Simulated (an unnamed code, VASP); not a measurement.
# How long does r²SCAN take for CuGaSe2?

The system is a crystal of composition CuGaSe2. A run at the r²SCAN level (8 atoms, 8×8×8 k mesh) took 23 min in VASP, with 1 MPI rank on an Intel Xeon.

Cell: 8 atoms, space group I4_1/amd, edges of 6.501 Å, angles of 132.6°, 132.6° and 69.3°, 18.27 Å³ per atom. Single points with forces and stress, run with VASP 6.6.1. Settings: plane waves to 520 eV with PAW (Cu, Ga_d, Se); an 8×8×8 k mesh; no spin polarisation.
- PBE: 6.8 min with 1 MPI rank on an AMD EPYC (Zen 5); no gap, pressure 2.4 GPa, largest force 0.073 eV/Å
- r²SCAN (also fields on a grid): 23 min with 1 MPI rank on an Intel Xeon; no gap, pressure 0.0 GPa, largest force 0.046 eV/Å

No ratio is drawn from the two times, since the runs differ in hardware and settings. The time of r²SCAN includes a first step with PBE, which took 6.4 min.

Starting cell: 8 atoms, space group I4_1/amd, edges of 6.406 Å, angles of 132.1°, 132.1° and 70.1°, 17.75 Å³ per atom. Relaxation of cell and atoms, computed with the unnamed code. Settings: plane waves to 500 eV with PAW; a 6×6×6 k mesh; no spin polarisation; r²SCAN+rVV10. Result: relaxed volume 18.02 Å³/atom, no gap.

Each step of the r²SCAN run was launched with `mpirun -np 1 vasp_std > vasp.out`.

Times are wall-clock times, each measured once on a shared host, where other jobs can slow it. Results belong to these settings; their convergence is not shown here.
